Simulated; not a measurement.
Cu4O2 at 3 levels of theory: results, times and hardware

Cu4O2 has 6 atoms, and is taken here with a charge of −1 and with spin multiplicity 2. A run at the PBE0-D4/def2-TZVPD level (272 basis functions) took 36 s, on 4 threads of an Arm Neoverse V1. Every run below took under a minute.

Neighbour distances: Cu–Cu 2.29 to 2.72 Å, Cu–O 1.77 to 1.94 Å. Single points, computed with an electronic-structure code. Settings: def2-TZVPD (272 functions); unrestricted; no search from other starts. Each run used 4 threads of an Arm Neoverse V1.

Method    Energy (hartree)  Wall time  Notes
PBE-D4    −6711.64227       16 s       started from an earlier run
BHLYP-D4  −6712.34295       43 s       started from an earlier run
PBE0-D4   −6711.56350       36 s

No ratio to PBE-D4 is drawn for BHLYP-D4 or PBE0-D4, because of different settings or a start from an earlier run.

The PBE0-D4 run was launched with:
    dft run in.yaml --threads 4 --pin off --events-out ev --progress --plain --max-ram 4787MiB

Times are wall-clock times, each measured once on a host shared with other jobs, which makes it rough. The times of the program are those of a development build of December 2026. The results hold for the settings shown, and need not be converged.
